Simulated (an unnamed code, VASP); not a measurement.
How long does r²SCAN take for TiC?

The system is a crystal of composition TiC. A run at the r²SCAN level (8 atoms, 12×12×4 k mesh) needed 2.9 min in the unnamed code, on 1 thread of an Intel Xeon Platinum 8259CL (Cascade Lake).

Cell: 8 atoms, space group P6_3/mmc, edges of 3.101, 3.101 and 9.783 Å, angles of 90°, 90° and 120°, 10.18 Å³ per atom. Single points with forces and stress, run with the unnamed code. Settings: no spin polarisation. Hardware for each run: 1 thread of an Intel Xeon Platinum 8259CL (Cascade Lake).

Method  Basis        k mesh   Gap (eV)  Pressure (GPa)  Largest force (eV/Å)  Wall time  Notes
LDA     PAW, 420 eV  12×12×4  none      −12.7           0.026                 2.0 min    also bands on a path, DOS, Bader charges, populations and fields on a grid
PBE     PAW, 420 eV  12×12×2  none      0.0             0.004                 8.4 s
r²SCAN  PAW, 500 eV  12×12×4  none      −1.0            0.061                 2.9 min    also bands on a path, DOS, Bader charges, populations and fields on a grid

No ratio to PBE is drawn for r²SCAN, since the runs differ in settings.

Starting cell: 4 atoms, space group P6_3mc, edges of 3.133, 3.133 and 5.018 Å, angles of 90°, 90° and 120°, 10.66 Å³ per atom. Relaxation of cell and atoms, computed with VASP 6.6.1. Settings: plane waves to 660 eV with PAW (C, Ti_sv); a 6×6×4 k mesh; no spin polarisation. r²SCAN result: relaxed volume 12.11 Å³/atom, no gap.

The r²SCAN (unnamed code) run was launched with:
    dft run input.yaml --threads 1 --pin off --max-ram 2048MiB --backend cpu --events-out ev --progress --plain --runs-dir out

Times are wall-clock times, each measured once on a host shared with other jobs, which makes it rough. The times of the unnamed code are those of a development build of December 2026. The results hold for the settings shown, and need not be converged.
